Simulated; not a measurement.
# CH8AlSi2: results and run times by method

CH8AlSi2 has 12 atoms, and is taken here with a charge of +1 and with spin multiplicity 1. A run at the CCSD(T)/def2-SVP level (108 basis functions) took 7.2 s, on 2 threads of an Intel Xeon Platinum 8259CL (Cascade Lake). Every run below took under a minute.

Neighbour distances include: Al–Si 2.47 to 2.70 Å, Si–C 1.90 Å, Al–C 1.95 Å, Si–H 1.49 to 1.59 Å. Single points, run with an electronic-structure code. Hardware for each run: 2 threads of an Intel Xeon Platinum 8259CL (Cascade Lake).
- PBE0 (def2-TZVPD, 238 functions; also forces): 12 s; energy −863.68517 hartree, HOMO–LUMO gap 5.63 eV
- MP2 (def2-TZVPP, 269 functions; 16 frozen orbitals): 9.3 s; energy −862.58581 hartree, correlation energy −0.48464 hartree
- CCSD(T) (def2-SVP, 108 functions; 16 frozen orbitals): 7.2 s; energy −862.23958 hartree, correlation energy −0.47445 hartree

No ratio to PBE0/def2-TZVPD is drawn for MP2/def2-TZVPP or CCSD(T)/def2-SVP, since the runs differ in settings.

The CCSD(T)/def2-SVP run was launched with `dft run input.yaml --threads 2 --pin off --max-ram 4350MiB --events-out events.jsonl --progress --plain --runs-dir runs`.

Times are wall-clock times, each measured once on a shared host, where other jobs can slow it. The program was a development build of December 2026, and later builds may differ in speed. Unless noted, its times include a search for a lower state from other starts. The results hold for the settings shown, and need not be converged.
